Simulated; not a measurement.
# MnSi17N24: results and run times by method

The system is a supercell of composition MnSi17N24 with a charge of +1 per cell. A run at the HSE06 level (42 atoms, 1×1×1 shifted k mesh) needed 1.8 min, on 7 threads of an Arm Neoverse V2. Every run below took under five minutes.

Cell: 42 atoms, edges of 7.625, 7.625 and 8.731 Å, angles of 90°, 90° and 120°, 10.47 Å³ per atom. Single points with forces, populations and analysis of states, run with an electronic-structure code. Settings: a 1×1×1 shifted k mesh; spin-polarised; symmetry off. Each run used 7 threads of an Arm Neoverse V2.
- r²SCAN (plane waves to 500 eV with PAW): 31 s; gap 1.39 eV, largest force 0.313 eV/Å, net moment 2.00 μB
- HSE06 (plane waves to 420 eV with PAW): 1.8 min; gap 2.34 eV, largest force 0.170 eV/Å, net moment 2.00 μB

No cost ratio is given, since the runs differ in settings.

The HSE06 run was launched with `dft run in.yaml --threads 7 --pin off --max-ram 13300MiB --runs-dir r --events-out ev --progress --plain`.

Each time is the wall time of a single run on a shared host, where other jobs can slow it. The times of the program are those of a development build of December 2026. With spin, its times can include a search for a lower state. Gaps lie between the cell's highest filled and lowest empty level on the k mesh. The 1×1×1 mesh is coarse, and a denser one would cost more. The results hold for the settings shown, and need not be converged.
